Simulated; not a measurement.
# The cost of calculations on LaZnAl

The system is a crystal of composition LaZnAl. A relaxation of cell and atoms at the r²SCAN level (6 atoms, 8×8×6 k mesh) finished in 52 s, on 8 threads of an Arm Neoverse V1. Every run below took under five minutes.

Starting cell: 6 atoms, space group C2/m, edges of 5.870, 5.870 and 7.700 Å, angles of 129.5°, 129.5° and 47°, 23.28 Å³ per atom. Relaxations of cell and atoms, computed with an electronic-structure code. Further output: fields on a grid. Settings: an 8×8×6 k mesh; no spin polarisation.

| Method | Basis | Relaxed volume (Å³/atom) | Gap (eV) | Wall time | Hardware |
| --- | --- | --- | --- | --- | --- |
| PBE | PAW, 420 eV | 23.27 | none | 46 s | 8 threads, Arm Neoverse N1 |
| PBEsol | PAW, 420 eV | 22.18 | none | 77 s | 8 threads, Arm Neoverse N1 |
| r²SCAN | PAW, 500 eV | 23.07 | none | 52 s | 8 threads, Arm Neoverse V1 |

No ratio to PBE is drawn for r²SCAN, since the runs differ in hardware and settings.

The r²SCAN run was launched with `dft run input.yaml --threads 8 --pin off --max-ram 14336MiB --backend cpu --events-out ev --progress --plain --runs-dir out`.

Times are wall-clock times, each measured once on a shared host, where other jobs can slow it. The times of the program are those of a development build of December 2026. Results belong to these settings; their convergence is not shown here.
